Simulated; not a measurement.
# BSi2H3: results and run times by method

BSi2H3 (SMILES [SiH]B=[SiH2]) has 6 atoms, and is taken here as neutral and with spin multiplicity 1. A run at the r²SCAN-D4/def2-SVP level (65 basis functions) finished in 6.2 s, on 1 thread of an Intel Xeon at 2.5 GHz (Skylake/Cascade Lake).

Neighbour distances: B–Si 1.77 to 1.83 Å, Si–H 1.47 to 1.49 Å. Single points, computed with an electronic-structure code. Hardware for each run: 1 thread of an Intel Xeon at 2.5 GHz (Skylake/Cascade Lake).

| Method | Basis | Energy (hartree) | Wall time | Notes |
| --- | --- | --- | --- | --- |
| r²SCAN-D4 | def2-SVP (65 functions) | −605.19471 | 6.2 s | no search from other starts |
| HF | STO-3G (26 functions) | −597.02846 | 1.2 s |  |

No cost ratio is given, since the runs differ in settings. A busy host probably lengthened the run of r²SCAN-D4/def2-SVP.

The r²SCAN-D4/def2-SVP run was launched with `dft run input.yaml --threads 1 --pin off --max-ram 2610MiB --events-out events.jsonl --progress --plain --runs-dir runs`.

Each time is the wall time of a single run on a shared host, where other jobs can slow it. The times of the program are those of a development build of December 2026. Unless noted, its times include a search for a lower state from other starts. Results belong to these settings; their convergence is not shown here.
